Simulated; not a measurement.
# C3H6N2Si2 at 3 levels of theory: results, times and hardware

C3H6N2Si2 (SMILES C[SiH](C#N)[SiH2]C#N) has 13 atoms, and is taken here as neutral and with spin multiplicity 1. A run at the CCSD(T)/def2-SVP level (136 basis functions) finished in 20 s, on 4 threads of an Arm Neoverse V1. Every run below took under a minute.

Neighbour distances include: Si–Si 2.35 Å, Si–C 1.86 to 1.87 Å, C–N 1.17 Å, Si–H 1.49 Å. Single points, computed with an electronic-structure code. Each run used 4 threads of an Arm Neoverse V1.

| Method | Basis | Energy (hartree) | Correlation energy (hartree) | Wall time | Notes |
| --- | --- | --- | --- | --- | --- |
| MP2 | def2-TZVPP (323 functions) | −805.07176 | −1.08553 | 11 s | 15 frozen orbitals |
| CCSD(T) | def2-SVP (136 functions) | −804.49727 | −0.98104 | 20 s | 15 frozen orbitals |

No ratio is drawn from the two times, since the runs differ in settings.

Another geometry was used too. Neighbour distances include: Si–Si 2.33 Å, Si–C 1.87 to 1.90 Å, C–N 1.15 Å, Si–H 1.46 to 1.47 Å. Single point, run with an electronic-structure code. Settings: def2-SVP (136 functions); no search from other starts. r²SCAN-D4 took 1.8 s on 4 threads of an Arm Neoverse V1. Result: energy −805.86473 hartree.

The CCSD(T)/def2-SVP run was launched with `dft run input.yaml --threads 4 --pin off --max-ram 7830MiB --events-out events.jsonl --progress --plain --runs-dir runs`.

Each time is the wall time of a single run on a shared host, where other jobs can slow it. The times of the program are those of a development build of December 2026. Unless noted, its times include a search for a lower state from other starts. The results hold for the settings shown, and need not be converged.
